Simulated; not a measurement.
The cost of calculations on FeAs2O7

The system is a crystal of composition FeAs2O7. A run at the r²SCAN level (10 atoms, 6×6×6 k mesh) finished in 5.0 min, on 2 threads of an Arm Neoverse V2. Every run below took under ten minutes.

Cell: 10 atoms, space group C2, edges of 5.340, 5.340 and 4.836 Å, angles of 98.3°, 98.3° and 100.7°, 13.19 Å³ per atom. Single points with forces, stress, Bader charges, populations and fields on a grid, computed with an electronic-structure code. Settings: plane waves to 500 eV with PAW; a 6×6×6 k mesh; spin-polarised. Each run used 2 threads of an Arm Neoverse V2.

Method  Gap (eV)  Pressure (GPa)  Largest force (eV/Å)  Net moment (μB)  Wall time
PBE     none      −4.5            0.551                 4.00             2.9 min
r²SCAN  none      −10.6           –                     4.00             5.0 min

No cost ratio is given, since the runs differ in settings. The forces show that the atoms are well away from equilibrium.

The r²SCAN run was launched with:
    dft run input.yaml --threads 2 --pin off --max-ram 4096MiB --backend cpu --events-out ev --progress --plain --runs-dir out

Times are wall-clock times, each measured once on a host shared with other jobs, which makes it rough. The times of the program are those of a development build of December 2026. With spin, its times can include a search for a lower state. Results belong to these settings; their convergence is not shown here.
